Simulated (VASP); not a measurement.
# Be at 2 levels of theory: results, times and hardware

The system is a periodic cell of composition Be. A run at the r²SCAN level (2 atoms, 7×7×4 k mesh) finished in 29 s in VASP, with 1 MPI rank on an AMD EPYC (Zen 5). Every run below took under a minute.

Cell: 2 atoms, edges of 2.290, 2.290 and 3.580 Å, angles of 90°, 90° and 120°, 8.13 Å³ per atom. Single point with forces, stress and fields on a grid, computed with VASP 6.6.1. Settings: plane waves to 660 eV with PAW (Be); a 7×7×4 k mesh; no spin polarisation. r²SCAN took 29 s with 1 MPI rank on an AMD EPYC (Zen 5). Result: no gap, pressure −2.3 GPa, largest force 0.063 eV/Å.

The time of r²SCAN includes a first step with PBE, which took 6.8 s.

Another cell: 2 atoms, space group P2_1/m, edges of 3.704, 2.999 and 5.745 Å, angles of 90°, 98.6° and 90°, 31.55 Å³ per atom. Single point with forces and stress, computed with VASP 6.6.1. Settings: plane waves to 600 eV with PAW (Be); a 6×8×4 k mesh; no spin polarisation. LDA took 18 s with 1 MPI rank on an AMD EPYC 9R14 (Zen 4). Result: no gap, pressure −8.4 GPa, largest force 0.743 eV/Å.

The forces show that the atoms are well away from equilibrium.

Each step of the r²SCAN run was launched with `mpirun -np 1 vasp_std > vasp.out`.

Each time is the wall time of a single run on a shared host, where other jobs can slow it. The 7×7×4 mesh is coarse, and a denser one would cost more. The results hold for the settings shown, and need not be converged.
